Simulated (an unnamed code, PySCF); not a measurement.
# What r²SCAN and CCSD(T) cost for C4H6BrNO

C4H6BrNO (SMILES C=C(Br)C(=O)NC) has 13 atoms, and is taken here as neutral and with spin multiplicity 1. A run at the CCSD(T)/def2-SVP level (146 basis functions) took 40 s in the unnamed code, on 4 threads of an Arm Neoverse V2.

Neighbour distances include: C–Br 1.92 Å, C–O 1.22 Å, C–N 1.36 to 1.45 Å, C–C 1.33 to 1.52 Å. Single points, computed with the unnamed code. Hardware for each run: 4 threads of an Arm Neoverse V2.

| Method | Basis | Energy (hartree) | Correlation energy (hartree) | Wall time | Notes |
| --- | --- | --- | --- | --- | --- |
| MP2 | def2-TZVPP (318 functions) | −2858.15552 | −1.36315 | 9.3 s | 15 frozen orbitals |
| CCSD(T) | def2-SVP (146 functions) | −2857.34575 | −1.19349 | 40 s | 15 frozen orbitals |

No ratio is drawn from the two times, since the runs differ in settings.

Another geometry was used too. Neighbour distances include: C–Br 1.91 Å, C–O 1.22 Å, C–N 1.34 to 1.44 Å, C–C 1.32 to 1.50 Å. TDDFT calculation with polarisability and fields on a grid, run with PySCF 2.14.0 (with in-house routines). Settings: def2-SVPD (212 functions); density fitting; PBE0 (6 singlets and 2 triplets). Result: lowest singlet excitation 4.66 eV, HOMO–LUMO gap 6.16 eV.

Another geometry was used too. Neighbour distances include: C–Br 1.90 Å, C–O 1.21 Å, C–N 1.35 to 1.44 Å, C–C 1.32 to 1.50 Å. Single point, computed with the unnamed code. Settings: def2-SVP (146 functions); no search from other starts. r²SCAN-D4 took 1.8 s on 4 threads of an Arm Neoverse V2. Result: energy −2859.46560 hartree.

The CCSD(T)/def2-SVP run was launched with `dft run input.yaml --threads 4 --pin off --max-ram 7830MiB --events-out events.jsonl --progress --plain --runs-dir runs`.

Times are wall-clock times, each measured once on a host shared with other jobs, which makes it rough. The times of the unnamed code are those of a development build of December 2026. Unless noted, its times include a search for a lower state from other starts. Results belong to these settings; their convergence is not shown here.
